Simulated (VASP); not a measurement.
# The cost of calculations on Na3TiF8

The system is a crystal of composition Na3TiF8. A run at the r²SCAN level (12 atoms, 6×6×5 k mesh) needed 50 min in VASP, with 1 MPI rank on an Intel Xeon (Emerald Rapids).

Cell: 12 atoms, space group I4/mmm, edges of 5.356, 5.356 and 6.546 Å, angles of 65.9°, 65.9° and 90°, 12.77 Å³ per atom. Single point with forces and stress, computed with VASP 6.6.1. Settings: plane waves to 520 eV with PAW (F, Na_pv, Ti_sv); a 7×7×7 k mesh; no spin polarisation. PBEsol+U (U = 1.96 eV on Ti) took 3.2 min with 1 MPI rank on an Intel Xeon 6975P-C (Granite Rapids). Result: no gap, pressure −9.1 GPa, largest force 1.572 eV/Å.

The forces show that the atoms are well away from equilibrium.

Another cell: 12 atoms, space group I4/mmm, edges of 5.360, 5.360 and 6.559 Å, angles of 65.9°, 65.9° and 90°, 12.82 Å³ per atom. Single point with forces and stress, computed with VASP 6.6.1. Settings: plane waves to 660 eV with PAW (F, Na_pv, Ti_sv); a 6×6×5 k mesh; no spin polarisation; symmetry off. r²SCAN took 50 min with 1 MPI rank on an Intel Xeon (Emerald Rapids). Result: no gap, pressure −10.9 GPa, largest force 1.600 eV/Å.

The forces show that the atoms are well away from equilibrium. The time of r²SCAN includes a first step with PBE, which took 18 min.

Each step of the r²SCAN run was launched with `mpirun -np 1 vasp_std > vasp.out`.

Each time is the wall time of a single run on a shared host, where other jobs can slow it. The results hold for the settings shown, and need not be converged.
